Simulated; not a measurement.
# The cost of calculations on C5H4F2Se

C5H4F2Se (SMILES FC1=CC[Se]C=C1F) has 12 atoms, and is taken here as neutral and with spin multiplicity 1. A run at the r²SCAN-D4/def2-SVP level (150 basis functions) took 2.0 s, on 4 threads of an Arm Neoverse V2.

Neighbour distances: C–Se 1.88 to 1.98 Å, C–F 1.35 Å, C–C 1.33 to 1.49 Å, C–H 1.08 to 1.10 Å. Single points, run with an electronic-structure code. Each one ran with 4 threads of an Arm Neoverse V2.

| Method | Basis | Energy (hartree) | Wall time | Notes |
| --- | --- | --- | --- | --- |
| r²SCAN-D4 | def2-SVP (150 functions) | −2793.33512 | 2.0 s | no search from other starts |
| HF | STO-3G (57 functions) | −2758.93331 | 0.24 s |  |

No ratio is drawn from the two times, since the runs differ in settings.

The r²SCAN-D4/def2-SVP run was launched with `dft run input.yaml --threads 4 --pin off --max-ram 7830MiB --events-out events.jsonl --progress --plain --runs-dir runs`.

Each time is the wall time of a single run on a host shared with other jobs, which makes it rough. The program was a development build of December 2026, and later builds may differ in speed. Unless noted, its times include a search for a lower state from other starts. The results hold for the settings shown, and need not be converged.
